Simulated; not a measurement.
The cost of calculations on BeN2H6Cl2

BeN2H6Cl2 has 11 atoms, and is taken here with a charge of −1 and with spin multiplicity 2. A run at the PBE0-D4/def2-TZVPD level (242 basis functions) needed 9.5 s, on 4 threads of an Arm Neoverse V2, building on an earlier run. Every run below took under a minute.

Neighbour distances: Be–Cl 1.97 Å, Be–N 1.79 Å, N–H 1.02 Å. Single points, computed with an electronic-structure code. Settings: def2-TZVPD (242 functions); unrestricted; no search from other starts; started from an earlier run. Hardware for each run: 4 threads of an Arm Neoverse V2.

Method     Energy (hartree)  Wall time
PBE-D4     −1048.02628       5.5 s
r²SCAN-D4  −1048.43474       12 s
PBE0-D4    −1048.11518       9.5 s

No ratio to PBE-D4 is drawn for r²SCAN-D4 or PBE0-D4, because of a start from an earlier run. The highest filled level lies above zero in at least one run, where the extra charge is then held only by the finite basis.

The PBE0-D4 run was launched with:
    dft run in.yaml --threads 4 --pin off --events-out ev --progress --plain --max-ram 3916MiB

Each time is the wall time of a single run on a shared host, where other jobs can slow it. The times of the program are those of a development build of December 2026. Results belong to these settings; their convergence is not shown here.
